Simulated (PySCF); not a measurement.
# How long does PBE0 take for N4H6?

N4H6 (SMILES N.N.N#N) has 10 atoms, and is taken here as neutral and with spin multiplicity 1. An NMR calculation at the PBE0/pcSseg-2 level (228 basis functions) needed 13 s in PySCF, on 1 thread of an AMD EPYC 9R45 (Zen 5). Every run below took under a minute.

Neighbour distances: N–N 1.10 Å, N–H 1.02 Å. No bond of normal length joins N2, NH3 and NH3, which come within 2.22 Å. TDDFT calculation with polarisability, computed with PySCF 2.14.0 (with in-house routines). Settings: def2-SVPD (128 functions); density fitting. CAM-B3LYP (6 singlets and 2 triplets) took 5.7 s on 1 thread of an AMD EPYC 9R45 (Zen 5). Result: lowest singlet excitation 6.60 eV, HOMO–LUMO gap 9.21 eV.

The geometry is the same as above. NMR calculation with field gradients, computed with PySCF 2.14.0 (with in-house routines). Settings: pcSseg-2 (228 functions); density fitting. PBE0 took 13 s on 1 thread of an AMD EPYC 9R45 (Zen 5). Result: mean H shielding 30.91 ppm, HOMO–LUMO gap 6.40 eV.

Each time is the wall time of a single run on a shared host, where other jobs can slow it. The results hold for the settings shown, and need not be converged.
